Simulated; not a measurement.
# Timings for AlSiH4OF: BLYP, CCSD(T) and more

AlSiH4OF (SMILES [OH][Al]([F])[SiH3]) has 8 atoms, and is taken here as neutral and with spin multiplicity 1. A run at the CCSD(T)/def2-TZVPP level (202 basis functions) finished in 69 s, on 2 threads of an Arm Neoverse V1. Every run below took under five minutes.

Neighbour distances include: Al–Si 2.43 Å, Al–F 1.65 Å, Al–O 1.69 Å, Si–H 1.49 Å. Single points, computed with an electronic-structure code. Hardware for each run: 2 threads of an Arm Neoverse V1.

| Method | Basis | Energy (hartree) | Correlation energy (hartree) | HOMO–LUMO gap (eV) | Dipole (D) | Wall time | Notes |
| --- | --- | --- | --- | --- | --- | --- | --- |
| BLYP-D4 | def2-TZVPP (202 functions) | −709.61649 | – | 5.36 | – | 2.1 s |  |
| revPBE-D4 | def2-TZVPP (202 functions) | −709.46171 | – | 5.39 | – | 2.1 s |  |
| B97M-V | def2-TZVPP (202 functions) | −709.43235 | – | 5.67 | – | 9.5 s |  |
| r²SCAN-D4 | def2-TZVPP (202 functions) | −709.49519 | – | 5.82 | 0.76 | 5.5 s | also forces |
| BHLYP-D4 | def2-TZVPP (202 functions) | −709.56446 | – | 9.09 | – | 3.0 s |  |
| HSE06-D4 | def2-TZVPP (202 functions) | −709.19314 | – | 6.49 | – | 3.1 s |  |
| PBE0-D4 | def2-TZVPP (202 functions) | −709.21383 | – | 7.26 | – | 3.0 s |  |
| PBE-QIDH | def2-TZVPP (202 functions) | −709.01770 | – | – | – | 5.5 s | 12 frozen orbitals |
| MP2 | def2-QZVPP (374 functions) | −708.50016 | −0.75501 | – | – | 18 s | 12 frozen orbitals |
| RPA@PBE | def2-TZVPP (202 functions) | −708.79728 | −1.13258 | – | – | 6.5 s | 12 frozen orbitals |
| CCSD(T) | def2-TZVPP (202 functions) | −708.46804 | −0.74798 | – | – | 69 s | 12 frozen orbitals |

With matching settings and hardware, PBE-QIDH/def2-TZVPP took about 2.6 times as long as BLYP-D4/def2-TZVPP, RPA@PBE/def2-TZVPP about 3.1 times and CCSD(T)/def2-TZVPP about 33 times. No ratio to BLYP-D4/def2-TZVPP is drawn for r²SCAN-D4/def2-TZVPP or MP2/def2-QZVPP, since the runs differ in settings.

The CCSD(T)/def2-TZVPP run was launched with `dft run in.yaml --threads 2 --pin off --events-out ev --progress --plain --max-ram 4352MiB`.

Times are wall-clock times, each measured once on a host shared with other jobs, which makes it rough. The times of the program are those of a development build of December 2026. Unless noted, its times include a search for a lower state from other starts. The results hold for the settings shown, and need not be converged.
